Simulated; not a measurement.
# CH3FSi2: results and run times by method

CH3FSi2 has 7 atoms, and is taken here as neutral and with spin multiplicity 1. A run at the CCSD(T)/def2-TZVPP level (188 basis functions) took 39 s, on 2 threads of an Intel Xeon Platinum 8375C (Ice Lake).

Neighbour distances: Si–Si 2.25 Å, C–F 1.41 Å, C–H 1.09 Å. No bond of normal length joins CH3F and Si2, which come within 2.44 Å. Single points, run with an electronic-structure code. Settings: def2-TZVPP (188 functions). Each run used 2 threads of an Intel Xeon Platinum 8375C (Ice Lake).

| Method | Energy (hartree) | Correlation energy (hartree) | HOMO–LUMO gap (eV) | Wall time | Notes |
| --- | --- | --- | --- | --- | --- |
| PBE-D4 | −718.21718 | – | – | 1.9 s |  |
| r²SCAN-D4 | −718.52461 | – | – | 3.0 s |  |
| B3LYP-D4 | −718.70797 | – | – | 2.3 s |  |
| PBE0-D4 | −718.26609 | – | 2.12 | 2.5 s |  |
| ωB97M-V | −718.57093 | – | – | 7.5 s |  |
| CCSD(T) | −717.52470 | −0.69406 | – | 39 s | 12 frozen orbitals |

At the same numerical settings on the same kind of machine, r²SCAN-D4 took about 1.6 times as long as PBE-D4, ωB97M-V about 4.0 times and CCSD(T) about 20 times.

The CCSD(T) run was launched with `dft run in.yaml --threads 2 --pin off --events-out ev --progress --plain --max-ram 4352MiB`.

Times are wall-clock times, each measured once on a host shared with other jobs, which makes it rough. The program was a development build of December 2026, and later builds may differ in speed. Unless noted, its times include a search for a lower state from other starts. Results belong to these settings; their convergence is not shown here.
